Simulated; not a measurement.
# How long does CCSDT(Q) take for CHGeSi?

CHGeSi has 4 atoms, and is taken here as neutral and with spin multiplicity 2. A run at the CCSDT(Q)/cc-pVDZ level (64 basis functions) took 94 s, on 1 thread of an Arm Neoverse V1. Every run below took under five minutes.

Neighbour distances: Ge–Si 2.33 Å, Ge–C 2.08 Å, Si–C 1.78 Å, Si–H 1.50 Å. Single points, computed with an electronic-structure code. Settings: unrestricted. Each one ran with 1 thread of an Arm Neoverse V1.

| Method | Basis | Energy (hartree) | Correlation energy (hartree) | Wall time | Notes |
| --- | --- | --- | --- | --- | --- |
| PBE | cc-pVDZ (64 functions) | −2404.50937 | – | 3.9 s |  |
| r²SCAN | cc-pVDZ (64 functions) | −2404.95372 | – | 9.5 s |  |
| HF | cc-pVDZ (64 functions) | −2402.56100 | – | 4.5 s |  |
| B3LYP | cc-pVDZ (64 functions) | −2405.07712 | – | 4.0 s |  |
| PBE0 | cc-pVDZ (64 functions) | −2404.58198 | – | 4.5 s |  |
| ωB97M-V | cc-pVDZ (64 functions) | −2404.86189 | – | 26 s |  |
| B2PLYP | cc-pVDZ (64 functions) | −2404.43094 | – | 7.5 s | 20 frozen orbitals |
| MP2 | 6-31G* (71 functions) | −2402.54052 | −0.25618 | 6.0 s | 20 frozen orbitals |
| RPA@PBE | cc-pVDZ (64 functions) | −2403.01328 | −0.49675 | 7.0 s | 20 frozen orbitals |
| BCCD | cc-pVDZ (64 functions) | −2402.86552 | −0.30452 | 20 s | 20 frozen orbitals |
| CCSD(T) | cc-pVDZ (64 functions) | −2402.90489 | −0.34390 | 29 s | 15 frozen orbitals |
| CCSDT(Q) | cc-pVDZ (64 functions) | −2402.89057 | −0.32957 | 94 s | 20 frozen orbitals |

No ratio to PBE/cc-pVDZ is drawn for the higher levels, because of different settings or searches for a lower state. ⟨S²⟩ of the unrestricted determinant reaches 1.00, against 0.75 for a pure spin state. The T1 diagnostic reaches 0.066, so coupled cluster is less dependable here than usual.

The CCSDT(Q)/cc-pVDZ run was launched with `dft run in.yaml --threads 1 --pin off --events-out ev --progress --plain --max-ram 2393MiB`.

Times are wall-clock times, each measured once on a shared host, where other jobs can slow it. The program was a development build of December 2026, and later builds may differ in speed. Unless noted, its times include a search for a lower state from other starts. The results hold for the settings shown, and need not be converged.
